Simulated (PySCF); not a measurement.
# Timings for C3H4FGaO: PBE, B3LYP and more

C3H4FGaO (SMILES C#[C][Ga]([F])[O]C) has 10 atoms, and is taken here as neutral and with spin multiplicity 1. An NMR calculation at the B3LYP/pcSseg-2 level (299 basis functions) took 51 s in PySCF, on 1 thread of an Arm Neoverse V1. Every run below took under five minutes.

Neighbour distances include: Ga–F 1.75 Å, Ga–O 1.76 Å, Ga–C 1.88 Å, C–O 1.40 Å. NMR calculations, run with PySCF 2.14.0 (with in-house routines). Settings: pcSseg-2 (299 functions); density fitting. Each one ran with 1 thread of an Arm Neoverse V1.

| Method | Mean C shielding (ppm) | Mean H shielding (ppm) | HOMO–LUMO gap (eV) | Wall time |
| --- | --- | --- | --- | --- |
| B97-D | 101.6 | 27.83 | 4.65 | 60 s |
| PBE | 98.6 | 27.60 | 4.54 | 61 s |
| B3LYP | 98.1 | 27.89 | 6.35 | 51 s |
| PBE0 | 101.9 | 27.82 | 6.84 | 49 s |
| ωB97X-D | 101.8 | 27.94 | 10.42 | 66 s |

On like hardware and at like settings, B3LYP took about 0.85 times as long as PBE. A ratio under one can come from fewer iterations or a quieter host. No ratio to PBE is drawn for PBE0, because of possibly different loads on the hosts.

Times are wall-clock times, each measured once on a host shared with other jobs, which makes it rough. Results belong to these settings; their convergence is not shown here.
